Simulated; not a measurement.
SOF: results and run times by method

SOF (SMILES O=[S]F) has 3 atoms, and is taken here as neutral and with spin multiplicity 2. A run at the RPA@PBE/def2-TZVPP level (104 basis functions) took 2.5 s, on 1 thread of an Arm Neoverse V2.

Neighbour distances at the start: S–F 1.60 Å, S–O 1.45 Å. Geometry optimisations, run with an electronic-structure code. Settings: unrestricted.

Method     Basis                       Energy (hartree)  Correlation energy (hartree)  Dipole (D)  Wall time  Hardware                                                 Notes
PBE-D4     def2-TZVPP (104 functions)  −572.99228        –                             1.61        18 s       2 threads, Intel Xeon at 2.5 GHz (Skylake/Cascade Lake)
r²SCAN-D4  def2-TZVPP (104 functions)  −573.21866        –                             1.63        23 s       2 threads, Intel Xeon at 2.5 GHz (Skylake/Cascade Lake)
B3LYP-D4   def2-TZVPP (104 functions)  −573.33537        –                             1.78        22 s       2 threads, Intel Xeon at 2.5 GHz (Skylake/Cascade Lake)
B2PLYP     def2-TZVPP (104 functions)  −573.09390        –                             –           87 s       2 threads, Intel Xeon at 2.5 GHz (Skylake/Cascade Lake)  7 frozen orbitals
MP2        def2-TZVPP (104 functions)  −572.52712        −0.64557                      –           44 s       2 threads, Intel Xeon at 2.5 GHz (Skylake/Cascade Lake)  7 frozen orbitals
CCSD(T)    cc-pV(T+d)Z                 −572.56265        −0.68491                      –           12 min     4 threads, Intel Xeon at 2.5 GHz (Skylake/Cascade Lake)  7 frozen orbitals

No ratio to PBE-D4/def2-TZVPP is drawn for the higher levels, because of different hardware or settings or possibly different numbers of steps.

Another geometry was used too. Neighbour distances: S–F 1.65 Å, S–O 1.48 Å. Single points, run with an electronic-structure code. Settings: def2-TZVPP (104 functions); unrestricted. Hardware for each run: 1 thread of an Arm Neoverse V2.

Method   Energy (hartree)  Correlation energy (hartree)  Wall time  Notes
PBE      −572.99079        –                             1.5 s
HF       −571.87482        –                             1.0 s
RPA@PBE  −572.82727        −1.00586                      2.5 s      7 frozen orbitals

No ratio to PBE is drawn for RPA@PBE, because of searches for a lower state.

The RPA@PBE/def2-TZVPP run was launched with:
    dft run job.yaml --threads 1 --pin off --max-ram 3480MiB --events-out events.jsonl --progress --plain --runs-dir runs

Each time is the wall time of a single run on a shared host, where other jobs can slow it. The times of the program are those of a development build of December 2026. Unless noted, its times include a search for a lower state from other starts. The results hold for the settings shown, and need not be converged.
